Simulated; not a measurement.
# C2H7ClOSi: results and run times by method

C2H7ClOSi has 12 atoms, and is taken here with a charge of −1 and with spin multiplicity 2. A run at the PBE0/def2-SVPD level (170 basis functions) finished in 13 s, on 2 threads of an AMD EPYC (Zen 3).

Neighbour distances include: Si–Cl 2.10 Å, Si–O 1.67 Å, Si–C 1.86 to 1.87 Å, O–H 0.96 Å. Single point, computed with an electronic-structure code. Settings: def2-SVPD (170 functions); unrestricted; no search from other starts. PBE0 took 13 s on 2 threads of an AMD EPYC (Zen 3). Result: energy −904.64795 hartree.

Another geometry was used too. Neighbour distances include: Si–Cl 2.08 Å, Si–O 1.64 Å, Si–C 1.85 to 1.86 Å, O–H 0.96 Å. Single point with forces, run with an electronic-structure code. Settings: def2-TZVP (209 functions); restricted open-shell. revPBE-D3(BJ) took 7.0 s on 4 threads of an Arm Neoverse V2. Result: energy −905.32077 hartree.

The PBE0/def2-SVPD run was launched with `dft run input.yaml --threads 2 --pin off --max-ram 5220MiB --events-out events.jsonl --progress --plain --runs-dir runs`.

Times are wall-clock times, each measured once on a host shared with other jobs, which makes it rough. The times of the program are those of a development build of December 2026. Unless noted, its times include a search for a lower state from other starts. The results hold for the settings shown, and need not be converged.
